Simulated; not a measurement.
# How long does CCSD(T) take for C2LiMg?

C2LiMg (SMILES [Li][C]#[C][Mg]) has 4 atoms, and is taken here as neutral and with spin multiplicity 2. A run at the CCSD(T)/def2-TZVPP level (113 basis functions) needed 15 s, on 1 thread of an Arm Neoverse V2.

Neighbour distances: Mg–C 2.03 Å, C–C 1.25 Å, Li–C 1.88 Å. Single points, run with an electronic-structure code. Settings: unrestricted. Each run used 1 thread of an Arm Neoverse V2.

| Method | Basis | Energy (hartree) | Correlation energy (hartree) | Dipole (D) | Wall time | Notes |
| --- | --- | --- | --- | --- | --- | --- |
| PBE0 | def2-TZVPD (126 functions) | −283.52365 | – | 5.35 | 11 s | also forces |
| CCSD(T) | def2-TZVPP (113 functions) | −283.30364 | −0.54986 | – | 15 s | 3 frozen orbitals |

No cost ratio is given, since the runs differ in settings.

Another geometry was used too. Neighbour distances: Mg–C 2.12 Å, C–C 1.23 Å, Li–C 1.85 Å. Single point, run with an electronic-structure code. Settings: def2-SVP (55 functions); unrestricted; no search from other starts. r²SCAN-D4 took 2.2 s on 1 thread of an Arm Neoverse V2. Result: energy −283.49924 hartree.

The CCSD(T)/def2-TZVPP run was launched with `dft run input.yaml --threads 1 --pin off --max-ram 2610MiB --events-out events.jsonl --progress --plain --runs-dir runs`.

Each time is the wall time of a single run on a host shared with other jobs, which makes it rough. The times of the program are those of a development build of December 2026. Unless noted, its times include a search for a lower state from other starts. Results belong to these settings; their convergence is not shown here.
